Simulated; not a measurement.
# How long does CCSD(T) take for CaSiOCl?

CaSiOCl (SMILES [O]1[Si]2[Cl]->[Ca]12) has 4 atoms, and is taken here as neutral and with spin multiplicity 2. A run at the CCSD(T)/def2-SVP level (74 basis functions) needed 29 s, on 1 thread of an AMD EPYC (Zen 3). Every run below took under a minute.

Neighbour distances include: Ca–Cl 2.73 Å, Ca–Si 3.18 Å, Si–Cl 2.39 Å, Ca–O 2.16 Å. Single points, run with an electronic-structure code. Settings: unrestricted. Hardware for each run: 1 thread of an AMD EPYC (Zen 3).

| Method | Basis | Energy (hartree) | Correlation energy (hartree) | Dipole (D) | Wall time | Notes |
| --- | --- | --- | --- | --- | --- | --- |
| PBE0 | def2-TZVPD (165 functions) | −1502.15513 | – | 0.49 | 44 s | also forces |
| MP2 | def2-TZVPP (151 functions) | −1500.96752 | −0.71761 | – | 43 s | 16 frozen orbitals |
| CCSD(T) | def2-SVP (74 functions) | −1500.36031 | −0.55124 | – | 29 s | 16 frozen orbitals |

No ratio to PBE0/def2-TZVPD is drawn for MP2/def2-TZVPP or CCSD(T)/def2-SVP, since the runs differ in settings.

Another geometry was used too. Neighbour distances include: Ca–Cl 2.64 Å, Ca–Si 2.92 Å, Si–Cl 2.60 Å, Ca–O 2.13 Å. Single point, run with an electronic-structure code. Settings: def2-SVP (74 functions); unrestricted; no search from other starts. r²SCAN-D4 took 15 s on 1 thread of an AMD EPYC (Zen 3). Result: energy −1502.11104 hartree.

The CCSD(T)/def2-SVP run was launched with `dft run input.yaml --threads 1 --pin off --max-ram 2610MiB --events-out events.jsonl --progress --plain --runs-dir runs`.

Times are wall-clock times, each measured once on a host shared with other jobs, which makes it rough. The program was a development build of December 2026, and later builds may differ in speed. Unless noted, its times include a search for a lower state from other starts. The results hold for the settings shown, and need not be converged.
